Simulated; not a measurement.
# C5H5F3O: results and run times by method

C5H5F3O (SMILES CC(=O)CC(F)=C(F)F) has 14 atoms, and is taken here as neutral and with spin multiplicity 1. A run at the CCSD(T)/def2-SVP level (151 basis functions) finished in 3.1 min, on 2 threads of an Intel Xeon at 2.5 GHz (Skylake/Cascade Lake). Every run below took under five minutes.

Neighbour distances: C–F 1.31 to 1.35 Å, C–O 1.21 Å, C–C 1.34 to 1.54 Å, C–H 1.10 Å. Single points, computed with an electronic-structure code. Each one ran with 2 threads of an Intel Xeon at 2.5 GHz (Skylake/Cascade Lake).
- MP2 (def2-TZVPP, 349 functions; 9 frozen orbitals): 60 s; energy −567.39013 hartree, correlation energy −1.77028 hartree
- CCSD(T) (def2-SVP, 151 functions; 9 frozen orbitals): 3.1 min; energy −566.41629 hartree, correlation energy −1.47982 hartree

No cost ratio is given, since the runs differ in settings.

Another geometry was used too. Neighbour distances: C–F 1.32 to 1.35 Å, C–O 1.20 Å, C–C 1.33 to 1.54 Å, C–H 1.09 Å. Single point, computed with an electronic-structure code. Settings: def2-SVP (151 functions); no search from other starts. r²SCAN-D4 took 9.3 s on 2 threads of an Intel Xeon at 2.5 GHz (Skylake/Cascade Lake). Result: energy −567.54367 hartree, HOMO–LUMO gap 4.41 eV.

The CCSD(T)/def2-SVP run was launched with `dft run input.yaml --threads 2 --pin off --max-ram 5220MiB --events-out events.jsonl --progress --plain --runs-dir runs`.

Times are wall-clock times, each measured once on a host shared with other jobs, which makes it rough. The program was a development build of December 2026, and later builds may differ in speed. Unless noted, its times include a search for a lower state from other starts. Results belong to these settings; their convergence is not shown here.
